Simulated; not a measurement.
# How long does r²SCAN take for HfBiO6?

The system is a crystal of composition HfBiO6. A run at the r²SCAN level (8 atoms, 4×10×10 k mesh) needed 36 s, on 1 thread of an Intel Xeon 6975P-C (Granite Rapids). Every run below took under five minutes.

Cell: 8 atoms, space group Amm2, edges of 7.202, 3.845 and 3.845 Å, angles of 55.4°, 90° and 90°, 10.96 Å³ per atom. Single points with forces and stress, run with an electronic-structure code. Settings: a 4×10×10 k mesh; no spin polarisation. Each run used 1 thread of an Intel Xeon 6975P-C (Granite Rapids).
- PBE (plane waves to 420 eV with PAW; also bands on a path, DOS, Bader charges, populations and fields on a grid): 1.9 min; no gap, pressure 0.0 GPa, largest force 0.009 eV/Å
- r²SCAN (plane waves to 500 eV with PAW): 36 s; no gap, pressure −6.3 GPa, largest force 0.157 eV/Å

No cost ratio is given, since the runs differ in settings.

The r²SCAN run was launched with `dft run input.yaml --threads 1 --pin off --max-ram 2560MiB --backend cpu --events-out ev --progress --plain --runs-dir out`.

Each time is the wall time of a single run on a shared host, where other jobs can slow it. The program was a development build of December 2026, and later builds may differ in speed. Results belong to these settings; their convergence is not shown here.
